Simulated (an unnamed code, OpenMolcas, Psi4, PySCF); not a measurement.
How long does CCSD(T) take for InF?

InF (SMILES [F][In]) has 2 atoms, and is taken here as neutral and with spin multiplicity 3, which need not be its ground state. A run at the CCSD(T)/def2-TZVPP level (81 basis functions) took 26 s in the unnamed code, on 1 thread of an Arm Neoverse V1.

Neighbour distances: In–F 1.99 Å. Single points, computed with the unnamed code. Settings: unrestricted.

Method    Basis                      Energy (hartree)  Correlation energy (hartree)  Wall time  Hardware                   Notes
BLYP      def2-TZVPP (81 functions)  −289.90351        –                             15 s       1 thread, Arm Neoverse V1  core potential
PBE       def2-TZVPP (81 functions)  −289.85728        –                             16 s       1 thread, Arm Neoverse V1  core potential
r²SCAN    def2-TZVPP (81 functions)  −289.97972        –                             16 s       1 thread, Arm Neoverse V1  core potential
HF        def2-TZVPP (81 functions)  −288.65346        –                             3.0 s      1 thread, Arm Neoverse V1  core potential
HSE06     def2-TZVPP (81 functions)  −289.84730        –                             10 s       1 thread, Arm Neoverse V1  core potential
PBE0      def2-TZVPP (81 functions)  −289.85236        –                             9.3 s      1 thread, Arm Neoverse V1  core potential
ωB97M-V   def2-TZVPP (81 functions)  −289.86897        –                             48 s       1 thread, Arm Neoverse V1  core potential
PBE-QIDH  def2-TZVPP (81 functions)  −289.63243        –                             8.4 s      1 thread, Arm Neoverse V1  5 frozen orbitals; core potential
MP2       def2-TZVPP (81 functions)  −289.13635        −0.48289                      8.1 s      1 thread, Arm Neoverse V1  5 frozen orbitals; core potential
RPA@PBE0  def2-TZVPP (81 functions)  −289.28543        −0.65454                      14 s       1 thread, Arm Neoverse V1  5 frozen orbitals; core potential
CCSD(T)   def2-TZVPP (81 functions)  −289.14658        −0.49313                      26 s       1 thread, Arm Neoverse V1  5 frozen orbitals; core potential
CCSDT     STO-3G (32 functions)      −5780.84425       −0.04890                      2.6 s      1 thread, Arm Neoverse V2  19 frozen orbitals
CCSDT(Q)  STO-3G (32 functions)      −5780.84515       −0.04981                      4.8 s      1 thread, Arm Neoverse V2  19 frozen orbitals
CCSDTQ    STO-3G (32 functions)      −5780.84452       −0.04918                      90 s       1 thread, Arm Neoverse V2  19 frozen orbitals
full CI   STO-3G (32 functions)      −5780.84447       –                             2.2 s      1 thread, Arm Neoverse V2  19 frozen orbitals

No ratio to PBE/def2-TZVPP is drawn for the higher levels, because of different hardware or settings or searches for a lower state. MP2/def2-TZVPP gives 98 % of the correlation energy of CCSD(T)/def2-TZVPP.

The geometry is the same as above. Single points, run with Psi4 1.11. Settings: def2-TZVPP (81 functions); unrestricted; core potential. Hardware for each run: 1 thread of an Intel Xeon at 2.5 GHz (Skylake/Cascade Lake).

Method   Energy (hartree)  Correlation energy (hartree)  Dipole (D)  Notes
PBE      −289.85728        –                             2.46        also forces
r²SCAN   −289.97989        –                             2.75
HF       −288.65346        –                             3.63
PBE0     −289.85236        –                             2.86
B2PLYP   −289.68083        –                             –           5 frozen orbitals; density fitting for correlation
MP2      −289.13635        −0.48289                      –           5 frozen orbitals
MP3      −289.12296        −0.46950                      –           5 frozen orbitals
CCSD(T)  −289.14658        −0.49313                      –           5 frozen orbitals

MP2 gives 98 % of the correlation energy of CCSD(T).

The geometry is the same as above. Single points, run with PySCF 2.14.0. Settings: def2-TZVPP (81 functions); unrestricted; core potential. Hardware for each run: 1 thread of an Arm Neoverse V1.

Method   Energy (hartree)  Correlation energy (hartree)  Dipole (D)  Notes
PBE      −289.85728        –                             2.46
r²SCAN   −289.97972        –                             2.75
B3LYP    −290.01396        –                             2.77
B2PLYP   −289.68083        –                             –           5 frozen orbitals
CCSD(T)  −289.14658        −0.49313                      –           5 frozen orbitals

The geometry is the same as above. Single points, computed with OpenMolcas 26.06. Settings: def2-TZVPP (81 functions); core potential. Each run used 1 thread of an Arm Neoverse V1.

Method   Energy (hartree)  Dipole (D)  Notes
PBE      −289.85728        2.46        unrestricted
r²SCAN   −289.97963        2.75        unrestricted
HF       −288.65346        3.63        unrestricted
B3LYP    −290.01396        2.77        unrestricted
CCSD(T)  −289.14645        –           5 frozen orbitals; restricted open-shell

At the same numerical settings on the same kind of machine, B3LYP took about as long as PBE. No ratio to PBE is drawn for r²SCAN or CCSD(T), because of different settings or possibly different loads on the hosts.

The CCSD(T)/def2-TZVPP (unnamed code) run was launched with:
    dft run molecule.yaml --threads 1 --pin off --max-ram 3480MiB --events-out events.jsonl --progress --plain --runs-dir runs

Times are wall-clock times, each measured once on a shared host, where other jobs can slow it. The unnamed code was a development build of December 2026, and later builds may differ in speed. Unless noted, its times include a search for a lower state from other starts. The results hold for the settings shown, and need not be converged.
